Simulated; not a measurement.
# The cost of calculations on MgH3SO

MgH3SO has 6 atoms, and is taken here with a charge of +1 and with spin multiplicity 1. A run at the CCSD(T)/def2-TZVPP level (147 basis functions) finished in 26 s, on 2 threads of an Arm Neoverse V1.

Neighbour distances: S–O 1.52 Å, Mg–O 1.90 Å, S–H 1.36 Å, Mg–H 1.66 Å. Single points, run with an electronic-structure code. Settings: def2-TZVPP (147 functions). Each one ran with 2 threads of an Arm Neoverse V1.
- PBE-D4: 1.3 s; energy −674.69897 hartree
- r²SCAN-D4: 3.2 s; energy −674.98223 hartree
- B3LYP-D4: 2.0 s; energy −675.12076 hartree
- PBE0-D4: 1.9 s; energy −674.74805 hartree, HOMO–LUMO gap 5.71 eV
- ωB97M-V: 7.0 s; energy −675.01134 hartree
- CCSD(T) (7 frozen orbitals): 26 s; energy −674.21275 hartree, correlation energy −0.66310 hartree

At the same numerical settings on the same kind of machine, r²SCAN-D4 took about 2.5 times as long as PBE-D4, ωB97M-V about 5.6 times and CCSD(T) about 20 times.

The CCSD(T) run was launched with `dft run in.yaml --threads 2 --pin off --events-out ev --progress --plain --max-ram 4352MiB`.

Times are wall-clock times, each measured once on a host shared with other jobs, which makes it rough. The program was a development build of December 2026, and later builds may differ in speed. Unless noted, its times include a search for a lower state from other starts. The results hold for the settings shown, and need not be converged.
